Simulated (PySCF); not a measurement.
Timings for C2H3F4GeN: BP86, ωB97X and more

C2H3F4GeN has 11 atoms, and is taken here as neutral and with spin multiplicity 1. A run at the ωB97X-D3(BJ)/ma-def2-TZVP level (315 basis functions) finished in 31 s in PySCF, on 1 thread of an Arm Neoverse V1.

Neighbour distances include: Ge–F 1.73 Å, Ge–N 2.18 Å, C–N 1.15 Å, C–C 1.45 Å. Single points, run with PySCF 2.14.0 (with in-house routines). Settings: density fitting. Each one ran with 1 thread of an Arm Neoverse V1.

Method        Basis                         Energy (hartree)  HOMO–LUMO gap (eV)  Dipole (D)  Wall time
BP86          ma-def2-TZVP (315 functions)  −2609.78122       6.70                9.11        53 s
B97-2         cc-pVDZ (140 functions)       −2609.63176       9.18                9.14        8.3 s
ωB97X-D3(BJ)  ma-def2-TZVP (315 functions)  −2609.55225       13.57               9.34        31 s

With matching settings and hardware, ωB97X-D3(BJ)/ma-def2-TZVP took about 0.59 times as long as BP86/ma-def2-TZVP. A ratio under one can come from fewer iterations or a quieter host. No ratio to BP86/ma-def2-TZVP is drawn for B97-2/cc-pVDZ, since the runs differ in settings.

Each time is the wall time of a single run on a shared host, where other jobs can slow it. The results hold for the settings shown, and need not be converged.
